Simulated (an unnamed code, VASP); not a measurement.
# TiAl14O24: results and run times by method

The system is a supercell of composition TiAl14O24 with a charge of −2 per cell. A run at the HSE06 level (39 atoms, 1×1×1 shifted k mesh) needed 20 s in the unnamed code, on 8 threads of an Arm Neoverse V1.

Cell: 39 atoms, edges of 5.181, 10.361 and 10.361 Å, angles of 55.3°, 8.98 Å³ per atom. Single points with forces, computed with the unnamed code. Settings: no spin polarisation.

| Method | Basis | k mesh | Gap (eV) | Largest force (eV/Å) | Wall time | Hardware |
| --- | --- | --- | --- | --- | --- | --- |
| PBE | PAW (an earlier set), 420 eV | 2×2×2 shifted | 3.18 | 0.049 | 4.4 s | 8 threads, Arm Neoverse V1 |
| r²SCAN | PAW (an earlier set), 500 eV | 1×1×1 shifted | 3.58 | 0.283 | 3.8 s | 8 threads, Arm Neoverse V1 |
| HSE06 | PAW (an earlier set), 420 eV | 1×1×1 shifted | 5.01 | 0.449 | 20 s | 8 threads, Arm Neoverse V1 |
| HSE06 | PAW (an earlier set), 420 eV | 1×1×1 shifted | 5.01 | 0.449 | 19 s | 1 × NVIDIA H100 + 2 threads, AMD EPYC 7R13 (Zen 3) |

No ratio to PBE is drawn for r²SCAN, HSE06 (CPU) or HSE06 (GPU), since the runs differ in hardware or settings.

Cell: 39 atoms, edges of 5.181, 10.361 and 10.361 Å, angles of 55.3°, 8.98 Å³ per atom. Its atoms' positions may differ from those above. Single points with forces and stress, computed with VASP 6.6.1. Settings: no spin polarisation.

| Method | Basis | k mesh | Largest force (eV/Å) | Notes |
| --- | --- | --- | --- | --- |
| PBE | PAW (Al, O, Ti_sv), 520 eV | 2×2×2 shifted | 0.132 |  |
| r²SCAN | PAW (Al, O, Ti_sv), 580 eV | 1×1×1 shifted | 0.299 |  |
| HSE06 | PAW (Al, O, Ti_sv), 520 eV | 1×1×1 shifted | 0.471 | PRECFOCK = Fast; also fields on a grid |

The HSE06 (unnamed code, CPU) run was launched with `dft run input.yaml --threads 8 --pin off --max-ram 18841MiB --backend cpu --events-out ev --progress --plain --runs-dir out`.

Times are wall-clock times, each measured once on a host shared with other jobs, which makes it rough. Other jobs may have used the GPU too. The times of the unnamed code are those of a development build of December 2026. Gaps lie between the cell's highest filled and lowest empty level on the k mesh. The 1×1×1 and 2×2×2 meshes are coarse, and a denser one would cost more. Results belong to these settings; their convergence is not shown here.
